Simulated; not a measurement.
# NaBGeH4 at 6 levels of theory: results, times and hardware

NaBGeH4 has 7 atoms, and is taken here as neutral and with spin multiplicity 1. A run at the CCSD(T)/def2-TZVPP level (167 basis functions) finished in 41 s, on 2 threads of an Arm Neoverse V2. Every run below took under a minute.

Neighbour distances: B–Ge 1.91 Å, Na–B 2.91 Å, Na–H 1.91 Å, B–H 1.19 to 1.29 Å. Single points, run with an electronic-structure code. Settings: def2-TZVPP (167 functions). Each run used 2 threads of an Arm Neoverse V2.

| Method | Energy (hartree) | Correlation energy (hartree) | HOMO–LUMO gap (eV) | Wall time | Notes |
| --- | --- | --- | --- | --- | --- |
| PBE-D4 | −2265.98336 | – | – | 2.0 s |  |
| r²SCAN-D4 | −2266.39435 | – | – | 4.9 s |  |
| B3LYP-D4 | −2266.53881 | – | – | 2.7 s |  |
| PBE0-D4 | −2266.05338 | – | 1.99 | 2.4 s |  |
| ωB97M-V | −2266.29827 | – | – | 9.0 s |  |
| CCSD(T) | −2264.72662 | −0.60460 | – | 41 s | 11 frozen orbitals |

On like hardware and at like settings, r²SCAN-D4 took about 2.4 times as long as PBE-D4, ωB97M-V about 4.5 times and CCSD(T) about 21 times.

The CCSD(T) run was launched with `dft run in.yaml --threads 2 --pin off --events-out ev --progress --plain --max-ram 4352MiB`.

Times are wall-clock times, each measured once on a host shared with other jobs, which makes it rough. The times of the program are those of a development build of December 2026. Unless noted, its times include a search for a lower state from other starts. The results hold for the settings shown, and need not be converged.
